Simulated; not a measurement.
# InH3O3: results and run times by method

InH3O3 has 7 atoms, and is taken here as neutral and with spin multiplicity 1. A run at the CCSD(T)/def2-TZVPP level (185 basis functions) needed 71 s, on 4 threads of an Arm Neoverse V2, building on an earlier run. Every run below took under five minutes.

Neighbour distances: In–O 2.23 to 2.59 Å, O–O 1.45 Å, O–H 0.96 to 1.00 Å. Single points, run with an electronic-structure code. Settings: no search from other starts; core potential; started from an earlier run. Each run used 4 threads of an Arm Neoverse V2.

| Method | Basis | Energy (hartree) | Correlation energy (hartree) | HOMO–LUMO gap (eV) | Dipole (D) | Wall time | Notes |
| --- | --- | --- | --- | --- | --- | --- | --- |
| PBE-D4 | def2-TZVP (161 functions) | −417.45147 | – | 3.15 | 1.60 | 1.5 s | also forces |
| B97M-V | def2-TZVP (161 functions) | −417.59764 | – | 3.47 | – | 4.3 s |  |
| r²SCAN-D4 | def2-TZVP (161 functions) | −417.63154 | – | 3.65 | – | 2.4 s |  |
| PBE0-D4 | def2-TZVP (161 functions) | −417.43007 | – | 5.24 | – | 2.0 s |  |
| r²SCANh-D4 | def2-TZVP (161 functions) | −417.59892 | – | 4.44 | – | 2.8 s |  |
| CCSD(T) | def2-TZVPP (185 functions) | −416.64330 | −1.06234 | – | – | 71 s | 7 frozen orbitals |

No ratio to PBE-D4/def2-TZVP is drawn for the higher levels, since the runs differ in settings.

The CCSD(T)/def2-TZVPP run was launched with `dft run in.yaml --threads 4 --pin off --events-out ev --progress --plain --max-ram 3916MiB`.

Times are wall-clock times, each measured once on a host shared with other jobs, which makes it rough. The program was a development build of December 2026, and later builds may differ in speed. Results belong to these settings; their convergence is not shown here.
